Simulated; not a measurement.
# Timings for Si2NH4: PBE, CCSD(T) and more

Si2NH4 has 7 atoms, and is taken here with a charge of −1 and with spin multiplicity 1. A run at the CCSD(T)/def2-TZVPPD level (201 basis functions) finished in 45 s, on 2 threads of an Arm Neoverse V2. Every run below took under a minute.

Neighbour distances: Si–N 1.65 to 1.67 Å, Si–H 1.51 to 1.60 Å. Single points, computed with an electronic-structure code. Settings: def2-TZVPPD (201 functions). Hardware for each run: 2 threads of an Arm Neoverse V2.
- PBE-D4: 2.3 s; energy −635.84651 hartree
- r²SCAN-D4: 5.5 s; energy −636.12393 hartree
- B3LYP-D4: 3.7 s; energy −636.27121 hartree
- PBE0-D4: 3.4 s; energy −635.90028 hartree, HOMO–LUMO gap 3.99 eV
- ωB97M-V: 11 s; energy −636.14403 hartree
- CCSD(T) (11 frozen orbitals): 45 s; energy −635.21030 hartree, correlation energy −0.51930 hartree

At the same numerical settings on the same kind of machine, r²SCAN-D4 took about 2.4 times as long as PBE-D4, ωB97M-V about 4.8 times and CCSD(T) about 19 times.

The CCSD(T) run was launched with `dft run in.yaml --threads 2 --pin off --events-out ev --progress --plain --max-ram 4352MiB`.

Each time is the wall time of a single run on a shared host, where other jobs can slow it. The program was a development build of December 2026, and later builds may differ in speed. Unless noted, its times include a search for a lower state from other starts. Results belong to these settings; their convergence is not shown here.
